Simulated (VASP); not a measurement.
# How long does r²SCAN take for La2NbO6?

The system is a crystal of composition La2NbO6. A run at the r²SCAN level (9 atoms, 4×4×4 k mesh) took 6.5 min in VASP, with 1 MPI rank on an AMD EPYC (Zen 5).

Starting cell: 9 atoms, space group Fm-3m, edges of 5.684 Å, angles of 60°, 14.43 Å³ per atom. Relaxations of cell and atoms, computed with VASP 6.6.1. Settings: plane waves to 600 eV with PAW (La, Nb_sv, O); no spin polarisation.
- LDA (5×5×5 mesh): 9.2 min with 1 MPI rank on an Intel Xeon; relaxed volume 12.47 Å³/atom, no gap
- PBEsol (6×6×6 mesh): 14 min with 1 MPI rank on an AMD EPYC (Zen 5); relaxed volume 12.83 Å³/atom, no gap

No ratio is drawn from the two times, since the runs differ in hardware and settings.

Another cell: 9 atoms, space group Fm-3m, edges of 5.527 Å, angles of 60°, 13.26 Å³ per atom. Single point with forces and stress, computed with VASP 6.6.1. Settings: plane waves to 660 eV with PAW (La, Nb_sv, O); a 4×4×4 k mesh; no spin polarisation. r²SCAN took 6.5 min with 1 MPI rank on an AMD EPYC (Zen 5). Result: no gap, pressure −0.3 GPa, largest force 0.011 eV/Å.

The time of r²SCAN includes a first step with PBE, which took 84 s.

Each step of the r²SCAN run was launched with `mpirun -np 1 vasp_std > vasp.out`.

Each time is the wall time of a single run on a host shared with other jobs, which makes it rough. Results belong to these settings; their convergence is not shown here.
